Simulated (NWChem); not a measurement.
What HF and PBE0 cost for YHOF2

YHOF2 has 5 atoms, and is taken here as neutral and with spin multiplicity 1. A run at the PBE0/def2-SVP level (78 basis functions) needed 20 s in NWChem, on 1 thread of an Intel Xeon 6975P-C (Granite Rapids). Every run below took under a minute.

Neighbour distances: Y–F 1.91 Å, Y–O 1.93 Å, Y–H 2.46 Å, O–H 0.97 Å. Single points with forces, computed with NWChem 7.3.0. Settings: def2-SVP (78 functions); core potential. Each one ran with 1 thread of an Intel Xeon 6975P-C (Granite Rapids).

Method  Energy (hartree)  HOMO–LUMO gap (eV)  Dipole (D)  Wall time
HF      −312.18343        12.30               7.01        10 s
PBE0    −313.54401        6.58                5.97        20 s

No ratio is drawn from the two times, since the runs differ in settings.

The PBE0 run was launched with:
    nwchem f2hoy.nw > f2hoy.out

Each time is the wall time of a single run on a host shared with other jobs, which makes it rough. The results hold for the settings shown, and need not be converged.
